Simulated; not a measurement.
# How long does r²SCANh take for CH4Cl3Ga?

CH4Cl3Ga has 9 atoms, and is taken here as neutral and with spin multiplicity 1. A geometry optimisation at the r²SCANh-D4/def2-SVP level (120 basis functions) needed 2.8 min, on 4 threads of an Arm Neoverse N1. Every run below took under five minutes.

Neighbour distances at the start: Ga–Cl 2.14 Å, Ga–C 1.97 Å, Cl–H 1.31 Å, C–H 1.10 Å. No bond of normal length joins CH3Cl2Ga and HCl, which come within 2.12 Å. Geometry optimisation, computed with an electronic-structure code. Settings: def2-SVP (120 functions). r²SCANh-D4 took 2.8 min on 4 threads of an Arm Neoverse N1. Result: energy −3345.26581 hartree, dipole 2.71 D.

Neighbour distances at the start: Ga–Cl 2.15 Å, Ga–C 1.98 Å, Cl–H 1.30 Å, C–H 1.09 Å. No bond of normal length joins CH3Cl2Ga and HCl, which come within 2.13 Å. Geometry optimisation, run with an electronic-structure code. Settings: def2-SVP (120 functions). HF took 40 s on 2 threads of an Arm Neoverse V2. Result: energy −3341.37467 hartree, dipole 4.45 D.

The r²SCANh-D4 run was launched with `dft run input.yaml --threads 4 --pin off --max-ram 5120MiB --backend cpu --events-out ev --progress --plain --runs-dir out`.

Times are wall-clock times, each measured once on a shared host, where other jobs can slow it. The times of the program are those of a development build of December 2026. Unless noted, its times include a search for a lower state from other starts. Results belong to these settings; their convergence is not shown here.
